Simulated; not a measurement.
The cost of calculations on CuBr

CuBr (SMILES [Br-].[Cu+]) has 2 atoms, and is taken here as neutral and with spin multiplicity 1. A run at the CCSD(T)/def2-TZVPPD level (124 basis functions) needed 4.9 s, on 2 threads of an Arm Neoverse V1. Every run below took under ten seconds.

No bond of normal length joins Cu and Br, which come within 3.31 Å. Single points, run with an electronic-structure code. Settings: def2-TZVPPD (124 functions). Each run used 2 threads of an Arm Neoverse V1.

Method     Energy (hartree)  Correlation energy (hartree)  HOMO–LUMO gap (eV)  Wall time  Notes
PBE-D4     −4214.02384       –                             –                   4.0 s
r²SCAN-D4  −4214.61409       –                             –                   6.5 s
B3LYP-D4   −4214.73675       –                             –                   2.3 s
PBE0-D4    −4214.10914       –                             2.21                2.0 s
ωB97M-V    −4214.41498       –                             –                   6.5 s
CCSD(T)    −4212.07519       −0.72043                      –                   4.9 s      18 frozen orbitals

At the same numerical settings on the same kind of machine, r²SCAN-D4 took about 1.6 times as long as PBE-D4, ωB97M-V about 1.6 times and CCSD(T) about 1.2 times.

The CCSD(T) run was launched with:
    dft run in.yaml --threads 2 --pin off --events-out ev --progress --plain --max-ram 5222MiB

Each time is the wall time of a single run on a host shared with other jobs, which makes it rough. The times of the program are those of a development build of December 2026. Unless noted, its times include a search for a lower state from other starts. Results belong to these settings; their convergence is not shown here.
